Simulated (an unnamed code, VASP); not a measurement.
# Timings for Hf2Pd2Se2O3Br2: PBE, B3LYP and more

The system is a crystal of composition Hf2Pd2Se2O3Br2. A run at the B3LYP level (11 atoms, 4×4×1 k mesh) finished in 1.9 min in the unnamed code, on 8 threads of an Arm Neoverse V1.

Cell: 11 atoms, space group Cm, edges of 7.865, 7.865 and 13.208 Å, angles of 107.2°, 107.2° and 25.1°, 30.04 Å³ per atom. Single points with forces and stress, computed with the unnamed code. Settings: no spin polarisation.

| Method | Basis | k mesh | Gap (eV) | Pressure (GPa) | Largest force (eV/Å) | Wall time | Hardware | Notes |
| --- | --- | --- | --- | --- | --- | --- | --- | --- |
| PBE | PAW, 420 eV | 8×8×2 | 0.84 | 0.0 | 0.006 | 64 s | 8 threads, Arm Neoverse V1 | also bands on a path |
| PBEsol | PAW, 420 eV | 8×8×2 | 0.81 | −2.5 | 0.348 | 65 s | 8 threads, Arm Neoverse V1 | also bands on a path |
| r²SCAN | PAW, 500 eV | 8×8×2 | 0.99 | −1.5 | 0.521 | 69 s | 8 threads, AMD EPYC 7B13 (Zen 3) | also bands on a path |
| B3LYP | PAW, 420 eV | 4×4×1 | 2.16 | 0.7 | 0.426 | 1.9 min | 8 threads, Arm Neoverse V1 | also fields on a grid |
| HSE06 | PAW, 420 eV | 4×4×1 | 1.78 | −1.6 | 0.605 | 2.0 min | 8 threads, Arm Neoverse V1 |  |
| PBE0 | PAW, 420 eV | 4×4×1 | 2.46 | −1.6 | 0.602 | 99 s | 8 threads, Arm Neoverse V2 | also fields on a grid |

No ratio to PBE is drawn for the higher levels, since the runs differ in hardware or settings.

Starting cell: 11 atoms, space group P1, edges of 5.761, 5.870 and 6.872 Å, angles of 96.3°, 102.5° and 95.1°, 20.36 Å³ per atom. Relaxations of cell and atoms, run with VASP 6.6.1. Settings: plane waves to 600 eV with PAW (Br, Hf_pv, O, Pd, Se); a 4×4×3 k mesh; no spin polarisation. Each one ran with 1 MPI rank on an Intel Xeon.

| Method | Relaxed volume (Å³/atom) | Gap (eV) |
| --- | --- | --- |
| PBE-D4 | 19.75 | 0.22 |
| r²SCAN+rVV10 | 19.50 | 0.38 |

The cell relaxes to 19.50 Å³ per atom with r²SCAN+rVV10, against 19.75 with PBE-D4.

The B3LYP run was launched with `dft run input.yaml --threads 8 --pin off --max-ram 20480MiB --backend cpu --events-out ev --progress --plain --runs-dir out`.

Each time is the wall time of a single run on a host shared with other jobs, which makes it rough. The unnamed code was a development build of December 2026, and later builds may differ in speed. Gaps are read on the k mesh, which can miss the band edges. Results belong to these settings; their convergence is not shown here.
